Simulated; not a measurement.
# SiNF3: results and run times by method

SiNF3 has 5 atoms, and is taken here as neutral and with spin multiplicity 1. A run at the CCSD(T)/def2-SVP level (74 basis functions) needed 4.2 s, on 1 thread of an Intel Xeon 6975P-C (Granite Rapids). Every run below took under ten seconds.

Neighbour distances: Si–F 1.59 to 1.60 Å, Si–N 1.74 Å. Single points, run with an electronic-structure code. Settings: def2-SVP (74 functions). Each one ran with 1 thread of an Intel Xeon 6975P-C (Granite Rapids).

| Method | Energy (hartree) | Correlation energy (hartree) | Wall time | Notes |
| --- | --- | --- | --- | --- |
| BLYP | −643.36832 | – | 1.4 s |  |
| PBE | −642.90300 | – | 1.3 s |  |
| r²SCAN | −643.21679 | – | 2.0 s |  |
| HF | −641.35392 | – | 1.4 s |  |
| B3LYP | −643.41451 | – | 1.6 s |  |
| PBE0-D4 | −642.93003 | – | 1.6 s |  |
| ωB97M-V | −643.30561 | – | 7.2 s |  |
| B2PLYP | −643.01149 | – | 2.4 s | 9 frozen orbitals |
| MP2 | −642.10506 | −0.75114 | 1.7 s | 9 frozen orbitals |
| CCSD(T) | −642.15018 | −0.79626 | 4.2 s | 9 frozen orbitals |

No ratio to PBE is drawn for the higher levels, because of different settings or searches for a lower state. MP2 gives 94 % of the correlation energy of CCSD(T).

The CCSD(T) run was launched with `dft run input.yaml --threads 1 --pin off --max-ram 3480MiB --events-out events.jsonl --progress --plain --runs-dir runs`.

Each time is the wall time of a single run on a shared host, where other jobs can slow it. The program was a development build of December 2026, and later builds may differ in speed. Unless noted, its times include a search for a lower state from other starts. Results belong to these settings; their convergence is not shown here.
